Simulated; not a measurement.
# What PBE and PBE0 cost for Ti3B3

Ti3B3 has 6 atoms, and is taken here with a charge of +1 and with spin multiplicity 1. A run at the PBE0-D4/def2-TZVP level (228 basis functions) finished in 12 s, on 4 threads of an Arm Neoverse V2.

Neighbour distances: Ti–Ti 2.51 to 2.69 Å, Ti–B 2.05 to 2.25 Å, B–B 1.59 Å. Single points, computed with an electronic-structure code. Settings: def2-TZVP (228 functions); no search from other starts. Hardware for each run: 4 threads of an Arm Neoverse V2.
- PBE-D4 (started from an earlier run): 5.5 s; energy −2621.80890 hartree, HOMO–LUMO gap 0.09 eV
- r²SCAN-D4 (started from an earlier run): 11 s; energy −2622.39877 hartree, HOMO–LUMO gap 0.28 eV
- PBE0-D4: 12 s; energy −2621.78461 hartree, HOMO–LUMO gap 1.99 eV

No ratio to PBE-D4 is drawn for r²SCAN-D4 or PBE0-D4, because of different settings or a start from an earlier run.

The PBE0-D4 run was launched with `dft run in.yaml --threads 4 --pin off --events-out ev --progress --plain --max-ram 4787MiB`.

Times are wall-clock times, each measured once on a shared host, where other jobs can slow it. The times of the program are those of a development build of December 2026. The results hold for the settings shown, and need not be converged.
